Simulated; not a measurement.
B2NH4OCl: results and run times by method

B2NH4OCl (SMILES BOB(N)Cl) has 9 atoms, and is taken here as neutral and with spin multiplicity 3, which need not be its ground state. A run at the CCSD(T)/def2-mTZVP level (115 basis functions) finished in 1.7 min, on 2 threads of an Arm Neoverse V2. Every run below took under five minutes.

Neighbour distances include: B–Cl 1.77 Å, B–O 1.35 to 1.38 Å, B–N 1.39 Å, N–H 1.00 to 1.01 Å. Single points, run with an electronic-structure code. Settings: unrestricted. Hardware for each run: 2 threads of an Arm Neoverse V2.

Method          Basis                       Energy (hartree)  Correlation energy (hartree)  Dipole (D)  Wall time  Notes
r²SCANh-D3(BJ)  pcseg-2 (210 functions)     −642.21660        –                             2.47        19 s       also forces
CCSD(T)         def2-mTZVP (115 functions)  −641.26365        −0.72893                      –           1.7 min    9 frozen orbitals

No ratio is drawn from the two times, since the runs differ in settings.

The CCSD(T)/def2-mTZVP run was launched with:
    dft run in.yaml --threads 2 --pin off --events-out ev --progress --plain --max-ram 4352MiB

Each time is the wall time of a single run on a host shared with other jobs, which makes it rough. The times of the program are those of a development build of December 2026. Unless noted, its times include a search for a lower state from other starts. The results hold for the settings shown, and need not be converged.
